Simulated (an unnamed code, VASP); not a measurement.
# BNH6 at 3 levels of theory: results, times and hardware

The system is a crystal of composition BNH6. A run at the r²SCAN level (16 atoms, 5×5×5 k mesh) finished in VASP, with 1 MPI rank on an AMD EPYC 7R13 (Zen 3).

Starting cell: 16 atoms, space group Pmn2_1, edges of 5.395, 4.887 and 4.986 Å, angles of 90°, 8.22 Å³ per atom. Relaxations of cell and atoms, computed with the unnamed code. Settings: plane waves to 420 eV with PAW; a 4×4×4 k mesh; no spin polarisation.

| Method | Relaxed volume (Å³/atom) | Gap (eV) | Wall time | Hardware |
| --- | --- | --- | --- | --- |
| PBE | 8.66 | 6.08 | 2.1 min | 1 thread, Intel Xeon at 2.5 GHz (Skylake/Cascade Lake) |
| PBEsol | 7.97 | 5.92 | 7.0 s | 8 threads, Intel Xeon 6975P-C (Granite Rapids) |

No ratio is drawn from the two times, since the runs differ in hardware and settings.

Another cell: 16 atoms, space group Pmn2_1, edges of 5.461, 4.947 and 5.047 Å, angles of 90°, 8.52 Å³ per atom. Single point with forces, stress and fields on a grid, computed with VASP 6.6.1. Settings: plane waves to 660 eV with PAW (B, H, N); a 5×5×5 k mesh; no spin polarisation. r²SCAN result: gap 5.91 eV, pressure 2.8 GPa, largest force 4.320 eV/Å.

The forces show that the atoms are well away from equilibrium. r²SCAN includes a first step with PBE.

Each step of the r²SCAN run was launched with `mpirun -np 1 vasp_std > vasp.out`.

Times are wall-clock times, each measured once on a host shared with other jobs, which makes it rough. The times of the unnamed code are those of a development build of December 2026. Gaps are read on the k mesh, which can miss the band edges. The results hold for the settings shown, and need not be converged.
